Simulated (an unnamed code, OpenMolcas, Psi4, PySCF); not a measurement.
TlI at 16 levels of theory: results, times and hardware

TlI (SMILES [I][Tl]) has 2 atoms, and is taken here as neutral and with spin multiplicity 3, which need not be its ground state. A run at the CCSD(T)/def2-TZVPP level (100 basis functions) needed 71 s in the unnamed code, on 1 thread of an Arm Neoverse V1.

Neighbour distances: Tl–I 2.84 Å. Single points, run with the unnamed code. Settings: def2-TZVPP (100 functions); unrestricted; core potential. Each one ran with 1 thread of an Arm Neoverse V1.

Method    Energy (hartree)  Correlation energy (hartree)  Wall time  Notes
PBE       −470.20637        –                             43 s
revPBE    −470.31005        –                             42 s
r²SCAN    −470.37964        –                             1.8 min
HF        −468.15902        –                             18 s
HSE06     −470.19386        –                             64 s
PBE0      −470.19592        –                             26 s
ωB97M-V   −470.08496        –                             2.3 min
B2PLYP    −469.78934        –                             29 s       8 frozen orbitals
MP2       −468.98475        −0.82573                      30 s       8 frozen orbitals
RPA@PBE0  −469.10481        −0.96225                      41 s       8 frozen orbitals
CCSD(T)   −468.95371        −0.79469                      71 s       8 frozen orbitals

No ratio to PBE is drawn for the higher levels, because of different settings or searches for a lower state. MP2 gives 104 % of the correlation energy of CCSD(T).

The geometry is the same as above. Single points, computed with Psi4 1.11. Settings: def2-TZVPP (100 functions); unrestricted; core potential.

Method      Energy (hartree)  Correlation energy (hartree)  Dipole (D)  Hardware                                               Notes
BLYP        −470.11181        –                             0.15        1 thread, Intel Xeon Platinum 8259CL (Cascade Lake)
r²SCAN      −470.37973        –                             0.42        1 thread, Intel Xeon Platinum 8259CL (Cascade Lake)
HF          −468.15902        –                             0.70        1 thread, Intel Xeon Platinum 8488C (Sapphire Rapids)  also forces
B3LYP       −470.34324        –                             0.29        1 thread, Intel Xeon Platinum 8259CL (Cascade Lake)
DSD-PBEP86  −469.50567        –                             –           1 thread, AMD EPYC 7R43 (Zen 3)                        8 frozen orbitals; density fitting for correlation
MP2         −468.98475        −0.82573                      –           1 thread, Intel Xeon Platinum 8488C (Sapphire Rapids)  8 frozen orbitals
MP3         −468.92029        −0.76127                      –           1 thread, AMD EPYC 7R43 (Zen 3)                        8 frozen orbitals
CCSD        −468.93721        −0.77820                      –           1 thread, AMD EPYC 7R43 (Zen 3)                        8 frozen orbitals

MP2 gives 106 % of the correlation energy of CCSD.

The geometry is the same as above. Single points, run with PySCF 2.14.0. Settings: def2-TZVPP (100 functions); unrestricted; core potential. Each run used 1 thread of an Arm Neoverse V2.

Method  Energy (hartree)  Dipole (D)  Notes
PBE     −470.20637        0.27
r²SCAN  −470.37966        0.42
PBE0    −470.19592        0.44
B2PLYP  −469.78934        –           8 frozen orbitals

The geometry is the same as above. Single points, run with OpenMolcas 26.06. Settings: def2-TZVPP (100 functions); unrestricted; core potential. Each one ran with 1 thread of an Arm Neoverse V1.

Method  Energy (hartree)  Dipole (D)
PBE     −470.20637        0.27
r²SCAN  −470.37968        0.42
HF      −468.15902        0.70
B3LYP   −470.34324        0.29

The CCSD(T) run was launched with:
    dft run molecule.yaml --threads 1 --pin off --max-ram 3480MiB --events-out events.jsonl --progress --plain --runs-dir runs

Each time is the wall time of a single run on a host shared with other jobs, which makes it rough. The unnamed code was a development build of December 2026, and later builds may differ in speed. Unless noted, its times include a search for a lower state from other starts. Results belong to these settings; their convergence is not shown here.
